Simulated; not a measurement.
# C4H7F3: results and run times by method

C4H7F3 (SMILES CCC(F)C(F)F) has 14 atoms, and is taken here as neutral and with spin multiplicity 1. A run at the CCSD(T)/def2-SVP level (133 basis functions) needed 26 s, on 4 threads of an Arm Neoverse V2.

Neighbour distances: C–F 1.35 to 1.38 Å, C–C 1.51 to 1.52 Å, C–H 1.09 to 1.10 Å. Single points, run with an electronic-structure code. Each one ran with 4 threads of an Arm Neoverse V2.

| Method | Basis | Energy (hartree) | Correlation energy (hartree) | HOMO–LUMO gap (eV) | Dipole (D) | Wall time | Notes |
| --- | --- | --- | --- | --- | --- | --- | --- |
| BLYP-D4 | def2-TZVPP (315 functions) | −456.27522 | – | 7.96 | – | 2.9 s |  |
| revPBE-D4 | def2-TZVPP (315 functions) | −456.24105 | – | 8.02 | – | 2.9 s |  |
| B97M-V | def2-TZVPP (315 functions) | −456.26057 | – | 8.71 | – | 13 s |  |
| r²SCAN-D4 | def2-TZVPP (315 functions) | −456.14925 | – | 8.91 | 2.05 | 6.5 s | also forces |
| CAM-B3LYP-D4 | def2-TZVPP (315 functions) | −456.22116 | – | 12.77 | – | 4.8 s |  |
| HSE06-D4 | def2-TZVPP (315 functions) | −455.87564 | – | 9.71 | – | 4.6 s |  |
| PBE0-D4 | def2-TZVPP (315 functions) | −455.89766 | – | 10.49 | – | 4.3 s |  |
| B2PLYP | def2-TZVPP (315 functions) | −456.05897 | – | – | – | 9.5 s | 7 frozen orbitals |
| MP2 | def2-TZVPP (315 functions) | −455.48508 | −1.42552 | – | – | 7.0 s | 7 frozen orbitals |
| RPA@PBE | def2-TZVPP (315 functions) | −456.21664 | −2.23734 | – | – | 10 s | 7 frozen orbitals |
| CCSD(T) | def2-SVP (133 functions) | −454.70118 | −1.18911 | – | – | 26 s | 7 frozen orbitals |

At the same numerical settings on the same kind of machine, B2PLYP/def2-TZVPP took about 3.3 times as long as BLYP-D4/def2-TZVPP, MP2/def2-TZVPP about 2.5 times and RPA@PBE/def2-TZVPP about 3.5 times. No ratio to BLYP-D4/def2-TZVPP is drawn for r²SCAN-D4/def2-TZVPP or CCSD(T)/def2-SVP, since the runs differ in settings.

The CCSD(T)/def2-SVP run was launched with `dft run in.yaml --threads 4 --pin off --events-out ev --progress --plain --max-ram 11315MiB`.

Times are wall-clock times, each measured once on a shared host, where other jobs can slow it. The program was a development build of December 2026, and later builds may differ in speed. Unless noted, its times include a search for a lower state from other starts. Results belong to these settings; their convergence is not shown here.
